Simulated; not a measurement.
# C4H8BBrO at 4 levels of theory: results, times and hardware

C4H8BBrO (SMILES BrB1CCCCO1) has 15 atoms, and is taken here as neutral and with spin multiplicity 1. A run at the CCSD(T)/def2-SVP level (156 basis functions) took 62 s, on 4 threads of an Arm Neoverse V1.

Neighbour distances include: B–Br 1.94 Å, C–O 1.44 Å, B–O 1.34 Å, C–C 1.52 to 1.54 Å. Single points, run with an electronic-structure code. Hardware for each run: 4 threads of an Arm Neoverse V1.

| Method | Basis | Energy (hartree) | Correlation energy (hartree) | HOMO–LUMO gap (eV) | Dipole (D) | Wall time | Notes |
| --- | --- | --- | --- | --- | --- | --- | --- |
| PBE0 | def2-SVPD (228 functions) | −2830.49182 | – | 7.74 | 3.66 | 8.7 s | also forces |
| MP2 | def2-TZVPP (346 functions) | −2829.57597 | −1.28351 | – | – | 12 s | 15 frozen orbitals |
| CCSD(T) | def2-SVP (156 functions) | −2828.83405 | −1.14026 | – | – | 62 s | 15 frozen orbitals |

No ratio to PBE0/def2-SVPD is drawn for MP2/def2-TZVPP or CCSD(T)/def2-SVP, since the runs differ in settings.

Another geometry was used too. Neighbour distances include: B–Br 1.90 Å, C–O 1.42 Å, B–O 1.33 Å, C–C 1.53 to 1.54 Å. Single point, computed with an electronic-structure code. Settings: def2-SVP (156 functions); no search from other starts. r²SCAN-D4 took 2.7 s on 4 threads of an Arm Neoverse V1. Result: energy −2830.91336 hartree.

The CCSD(T)/def2-SVP run was launched with `dft run input.yaml --threads 4 --pin off --max-ram 7830MiB --events-out events.jsonl --progress --plain --runs-dir runs`.

Each time is the wall time of a single run on a host shared with other jobs, which makes it rough. The times of the program are those of a development build of December 2026. Unless noted, its times include a search for a lower state from other starts. The results hold for the settings shown, and need not be converged.
